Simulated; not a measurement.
# CH6BCl at 11 levels of theory: results, times and hardware

CH6BCl has 9 atoms, and is taken here as neutral and with spin multiplicity 1. A run at the CCSD(T)/def2-TZVPP level (188 basis functions) took 39 s, on 2 threads of an Arm Neoverse V1. Every run below took under a minute.

Neighbour distances: B–Cl 1.73 Å, C–H 1.09 Å, B–H 1.19 Å. No bond of normal length joins BH2Cl and CH4, which come within 2.85 Å. Single points, computed with an electronic-structure code. Each run used 2 threads of an Arm Neoverse V1.

| Method | Basis | Energy (hartree) | Correlation energy (hartree) | HOMO–LUMO gap (eV) | Wall time | Notes |
| --- | --- | --- | --- | --- | --- | --- |
| BLYP-D4 | def2-TZVPP (188 functions) | −526.77645 | – | – | 1.9 s |  |
| PBE-D4 | def2-TZVPP (188 functions) | −526.51719 | – | – | 1.7 s |  |
| B97M-V | def2-TZVPP (188 functions) | −526.70973 | – | – | 8.5 s |  |
| r²SCAN-D4 | def2-TZVPP (188 functions) | −526.73844 | – | – | 3.6 s |  |
| B3LYP-D4 | def2-TZVPP (188 functions) | −526.85560 | – | – | 2.3 s |  |
| PBE0-D4 | def2-TZVPP (188 functions) | −526.57439 | – | 6.90 | 2.4 s |  |
| ωB97M-V | def2-TZVPP (188 functions) | −526.73873 | – | – | 7.5 s |  |
| PBE-QIDH | def2-TZVPP (188 functions) | −526.48147 | – | – | 4.0 s | 7 frozen orbitals |
| MP2 | def2-QZVPP (364 functions) | −526.15298 | −0.53293 | – | 14 s | 7 frozen orbitals |
| RPA@PBE | def2-TZVPP (188 functions) | −526.45479 | −0.88161 | – | 3.7 s | 7 frozen orbitals |
| CCSD(T) | def2-TZVPP (188 functions) | −526.16793 | −0.56422 | – | 39 s | 7 frozen orbitals |

On like hardware and at like settings, PBE-QIDH/def2-TZVPP took about 2.3 times as long as PBE-D4/def2-TZVPP, RPA@PBE/def2-TZVPP about 2.2 times and CCSD(T)/def2-TZVPP about 23 times. No ratio to PBE-D4/def2-TZVPP is drawn for MP2/def2-QZVPP, since the runs differ in settings.

The CCSD(T)/def2-TZVPP run was launched with `dft run in.yaml --threads 2 --pin off --events-out ev --progress --plain --max-ram 4352MiB`.

Times are wall-clock times, each measured once on a host shared with other jobs, which makes it rough. The times of the program are those of a development build of December 2026. Unless noted, its times include a search for a lower state from other starts. The results hold for the settings shown, and need not be converged.
